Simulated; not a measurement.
Ti2Si4 at 3 levels of theory: results, times and hardware

Ti2Si4 has 6 atoms, and is taken here with a charge of −1 and with spin multiplicity 2. A run at the PBE0-D4/def2-TZVPD level (268 basis functions) finished in 2.8 min, on 4 threads of an Intel Xeon Platinum 8259CL (Cascade Lake).

Neighbour distances: Ti–Ti 3.40 Å, Ti–Si 2.44 Å, Si–Si 2.48 Å. Single points, computed with an electronic-structure code. Settings: def2-TZVPD (268 functions); unrestricted; no search from other starts. Each one ran with 4 threads of an Intel Xeon Platinum 8259CL (Cascade Lake).

Method     Energy (hartree)  Wall time  Notes
PBE-D4     −2855.96347       25 s       started from an earlier run
r²SCAN-D4  −2856.77833       1.7 min    started from an earlier run
PBE0-D4    −2856.04073       2.8 min

No ratio to PBE-D4 is drawn for r²SCAN-D4 or PBE0-D4, because of different settings or a start from an earlier run. The highest filled level lies above zero in at least one run, where the extra charge is then held only by the finite basis. ⟨S²⟩ of the unrestricted determinant reaches 1.47, against 0.75 for a pure spin state.

The PBE0-D4 run was launched with:
    dft run in.yaml --threads 4 --pin off --events-out ev --progress --plain --max-ram 4787MiB

Times are wall-clock times, each measured once on a host shared with other jobs, which makes it rough. The times of the program are those of a development build of December 2026. Results belong to these settings; their convergence is not shown here.
